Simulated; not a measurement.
# C3H4O2Si at 11 levels of theory: results, times and hardware

C3H4O2Si (SMILES C#C[SiH2]C(=O)O) has 10 atoms, and is taken here as neutral and with spin multiplicity 1. A run at the CCSD(T)/def2-TZVPP level (253 basis functions) needed 1.9 min, on 4 threads of a virtual AMD Turin. Every run below took under five minutes.

Neighbour distances include: Si–C 1.82 to 1.92 Å, C–O 1.20 to 1.34 Å, C–C 1.21 Å, Si–H 1.48 Å. Single points, computed with an electronic-structure code. Each one ran with 4 threads of a virtual AMD Turin.

| Method | Basis | Energy (hartree) | Correlation energy (hartree) | HOMO–LUMO gap (eV) | Dipole (D) | Wall time | Notes |
| --- | --- | --- | --- | --- | --- | --- | --- |
| LDA | def2-TZVPP (253 functions) | −553.43079 | – | 4.45 | – | 1.5 s |  |
| BLYP-D4 | def2-TZVPP (253 functions) | −556.69375 | – | 4.52 | – | 1.9 s |  |
| B97M-V | def2-TZVPP (253 functions) | −556.61628 | – | 5.05 | – | 6.0 s |  |
| r²SCAN-D4 | def2-TZVPP (253 functions) | −556.56772 | – | 4.95 | 2.07 | 3.9 s | also forces |
| HSE06-D4 | def2-TZVPP (253 functions) | −556.29367 | – | 6.16 | – | 2.8 s |  |
| PBE0-D4 | def2-TZVPP (253 functions) | −556.31357 | – | 6.95 | – | 2.9 s |  |
| r²SCANh-D4 | def2-TZVPP (253 functions) | −556.54822 | – | 5.87 | – | 3.9 s |  |
| B2PLYP | def2-TZVPP (253 functions) | −556.42269 | – | – | – | 6.5 s | 10 frozen orbitals |
| MP2 | x2c-TZVPPall (253 functions) | −556.45531 | −1.03533 | – | – | 16 s | 10 frozen orbitals |
| RPA@PBE | def2-TZVPP (253 functions) | −556.23794 | −1.64268 | – | – | 4.6 s | 10 frozen orbitals |
| CCSD(T) | def2-TZVPP (253 functions) | −555.77868 | −1.10838 | – | – | 1.9 min | 10 frozen orbitals |

On like hardware and at like settings, B2PLYP/def2-TZVPP took about 4.3 times as long as LDA/def2-TZVPP, RPA@PBE/def2-TZVPP about 3.1 times and CCSD(T)/def2-TZVPP about 76 times. No ratio to LDA/def2-TZVPP is drawn for r²SCAN-D4/def2-TZVPP or MP2/x2c-TZVPPall, since the runs differ in settings.

The CCSD(T)/def2-TZVPP run was launched with `dft run in.yaml --threads 4 --pin off --events-out ev --progress --plain --max-ram 10444MiB`.

Each time is the wall time of a single run on a host shared with other jobs, which makes it rough. The program was a development build of December 2026, and later builds may differ in speed. Unless noted, its times include a search for a lower state from other starts. The results hold for the settings shown, and need not be converged.
